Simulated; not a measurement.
# Timings for SiH2BrClF2: PBE, CCSD(T) and more

SiH2BrClF2 has 7 atoms, and is taken here as neutral and with spin multiplicity 1. A run at the CCSD(T)/def2-TZVPP level (222 basis functions) needed 84 s, on 8 threads of an Arm Neoverse V2.

Neighbour distances: Si–Cl 2.03 Å, Si–F 1.58 Å, Br–H 1.42 Å, Si–H 1.46 Å. No bond of normal length joins SiHClF2 and HBr, which come within 3.09 Å. The geometry need not be a minimum. Single points, run with an electronic-structure code. Hardware for each run: 8 threads of an Arm Neoverse V2.

| Method | Basis | Energy (hartree) | Correlation energy (hartree) | HOMO–LUMO gap (eV) | Wall time | Notes |
| --- | --- | --- | --- | --- | --- | --- |
| LDA | def2-TZVPP (222 functions) | −3517.55727 | – | – | 0.60 s |  |
| PBE-D4 | def2-TZVPP (222 functions) | −3524.13026 | – | – | 1.0 s |  |
| B97M-V | def2-TZVPP (222 functions) | −3524.31802 | – | – | 4.0 s |  |
| r²SCAN-D4 | def2-TZVPP (222 functions) | −3524.89522 | – | – | 2.2 s |  |
| HF | STO-3G (48 functions) | −3482.16497 | – | – | 0.10 s |  |
| B3LYP-D4 | def2-TZVPP (222 functions) | −3525.11955 | – | – | 1.5 s |  |
| PBE0-D4 | def2-TZVPP (222 functions) | −3524.28574 | – | 8.63 | 1.8 s |  |
| ωB97M-V | def2-TZVPP (222 functions) | −3524.81155 | – | – | 4.4 s |  |
| PBE-QIDH | def2-TZVPP (222 functions) | −3523.78816 | – | – | 2.7 s | 21 frozen orbitals |
| MP2 | def2-QZVPP (403 functions) | −3522.78119 | −1.49073 | – | 8.5 s | 21 frozen orbitals |
| RPA@PBE | def2-TZVPP (222 functions) | −3522.82617 | −1.68601 | – | 2.4 s | 21 frozen orbitals |
| CCSD(T) | def2-TZVPP (222 functions) | −3522.36961 | −1.16103 | – | 84 s | 21 frozen orbitals |

On like hardware and at like settings, PBE-QIDH/def2-TZVPP took about 2.7 times as long as PBE-D4/def2-TZVPP, RPA@PBE/def2-TZVPP about 2.4 times and CCSD(T)/def2-TZVPP about 84 times. No ratio to PBE-D4/def2-TZVPP is drawn for MP2/def2-QZVPP, since the runs differ in settings.

The CCSD(T)/def2-TZVPP run was launched with `dft run in.yaml --threads 8 --pin off --events-out ev --progress --plain --max-ram 19148MiB`.

Each time is the wall time of a single run on a shared host, where other jobs can slow it. The times of the program are those of a development build of December 2026. Unless noted, its times include a search for a lower state from other starts. The results hold for the settings shown, and need not be converged.
